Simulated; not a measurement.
# How long does CCSD(T) take for Al4?

Al4 has 4 atoms, and is taken here as neutral and with spin multiplicity 1. A run at the CCSD(T)/def2-TZVPP level (168 basis functions) needed 11 s, on 4 threads of an Arm Neoverse V2, building on an earlier run. Every run below took under a minute.

Neighbour distances: Al–Al 2.47 to 2.74 Å. Single points, run with an electronic-structure code. Settings: no search from other starts; started from an earlier run. Each one ran with 4 threads of an Arm Neoverse V2.
- PBE-D4 (def2-TZVP, 148 functions; also forces): 1.2 s; energy −969.13582 hartree, HOMO–LUMO gap 0.33 eV, dipole 0.21 D
- r²SCAN-D4 (def2-TZVP, 148 functions): 2.6 s; energy −969.53719 hartree, HOMO–LUMO gap 0.43 eV
- PBE0-D4 (def2-TZVP, 148 functions): 1.5 s; energy −969.20490 hartree, HOMO–LUMO gap 1.53 eV
- r²SCAN0-D4 (def2-TZVP, 148 functions): 3.0 s; energy −969.51200 hartree, HOMO–LUMO gap 1.57 eV
- PBE-QIDH (def2-TZVP, 148 functions; 20 frozen orbitals): 2.9 s; energy −968.82315 hartree
- CCSD(T) (def2-TZVPP, 168 functions; 20 frozen orbitals): 11 s; energy −967.90221 hartree, correlation energy −0.33880 hartree

No ratio to PBE-D4/def2-TZVP is drawn for the higher levels, since the runs differ in settings.

The CCSD(T)/def2-TZVPP run was launched with `dft run in.yaml --threads 4 --pin off --events-out ev --progress --plain --max-ram 3916MiB`.

Times are wall-clock times, each measured once on a shared host, where other jobs can slow it. The program was a development build of December 2026, and later builds may differ in speed. The results hold for the settings shown, and need not be converged.
